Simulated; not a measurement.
# Timings for KH2Te: PBE, CCSD(T) and more

KH2Te (SMILES [K+].[TeH2]) has 4 atoms, and is taken here with a charge of +1 and with spin multiplicity 1. A run at the CCSD(T)/def2-TZVPPD level (129 basis functions) finished in 17 s, on 2 threads of an Arm Neoverse V2.

Neighbour distances: Te–H 1.66 Å. No bond of normal length joins K and H2Te, which come within 5.41 Å. Single points, computed with an electronic-structure code. Settings: def2-TZVPPD (129 functions); core potential. Hardware for each run: 2 threads of an Arm Neoverse V2.

| Method | Energy (hartree) | Correlation energy (hartree) | HOMO–LUMO gap (eV) | Wall time | Notes |
| --- | --- | --- | --- | --- | --- |
| PBE-D4 | −868.73579 | – | – | 1.6 s |  |
| r²SCAN-D4 | −869.03501 | – | – | 3.1 s |  |
| B3LYP-D4 | −869.07649 | – | – | 2.4 s |  |
| PBE0-D4 | −868.80590 | – | 4.05 | 2.1 s |  |
| ωB97M-V | −868.90329 | – | – | 8.5 s |  |
| CCSD(T) | −867.80855 | −0.64296 | – | 17 s | 9 frozen orbitals |

With matching settings and hardware, r²SCAN-D4 took about 1.9 times as long as PBE-D4, ωB97M-V about 5.2 times and CCSD(T) about 10 times.

The CCSD(T) run was launched with `dft run in.yaml --threads 2 --pin off --events-out ev --progress --plain --max-ram 5222MiB`.

Times are wall-clock times, each measured once on a host shared with other jobs, which makes it rough. The times of the program are those of a development build of December 2026. Unless noted, its times include a search for a lower state from other starts. The results hold for the settings shown, and need not be converged.
